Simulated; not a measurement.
# SiPH2O2 at 2 levels of theory: results, times and hardware

SiPH2O2 (SMILES O=[SiH][P]O) has 6 atoms, and is taken here as neutral and with spin multiplicity 2. A run at the r²SCAN-D4/def2-SVP level (74 basis functions) took 8.1 s, on 1 thread of an AMD EPYC (Zen 3). Every run below took under ten seconds.

Neighbour distances include: Si–P 2.23 Å, P–O 1.63 Å, Si–O 1.51 Å, Si–H 1.45 Å. Single points, run with an electronic-structure code. Settings: unrestricted. Each run used 1 thread of an AMD EPYC (Zen 3).
- r²SCAN-D4 (def2-SVP, 74 functions; no search from other starts): 8.1 s; energy −782.03429 hartree
- HF (STO-3G, 30 functions): 2.5 s; energy −771.28128 hartree

No cost ratio is given, since the runs differ in settings. ⟨S²⟩ of the unrestricted determinant reaches 1.25, against 0.75 for a pure spin state.

The r²SCAN-D4/def2-SVP run was launched with `dft run input.yaml --threads 1 --pin off --max-ram 2610MiB --events-out events.jsonl --progress --plain --runs-dir runs`.

Times are wall-clock times, each measured once on a shared host, where other jobs can slow it. The program was a development build of December 2026, and later builds may differ in speed. Unless noted, its times include a search for a lower state from other starts. The results hold for the settings shown, and need not be converged.
